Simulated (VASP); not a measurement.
# The cost of calculations on Si27C25As

The system is a supercell of composition Si27C25As with a charge of −1 per cell. A run at the PBE0 level (53 atoms, 1×1×1 shifted k mesh) needed 26 min in VASP, with 1 MPI rank on an AMD EPYC (Zen 5).

Cell: 53 atoms, edges of 9.242 Å, angles of 60°, 10.53 Å³ per atom. Single points with forces and stress, run with VASP 6.6.1. Settings: plane waves to 520 eV with PAW (As, C, Si); a 1×1×1 shifted k mesh; no spin polarisation; symmetry off. Each one ran with 1 MPI rank on an AMD EPYC (Zen 5).

| Method | Largest force (eV/Å) | Wall time | Notes |
| --- | --- | --- | --- |
| PBEsol | 28.011 | 3.1 min |  |
| PBE0 | 28.627 | 26 min | PRECFOCK = Fast |

With matching settings and hardware, PBE0 took about 8.2 times as long as PBEsol. The forces show that the atoms are well away from equilibrium. The time of PBE0 includes a first step with PBE, which took 3.0 min.

Each step of the PBE0 run was launched with `mpirun -np 1 vasp_std > vasp.out`.

Each time is the wall time of a single run on a shared host, where other jobs can slow it. The 1×1×1 mesh is coarse, and a denser one would cost more. Results belong to these settings; their convergence is not shown here.
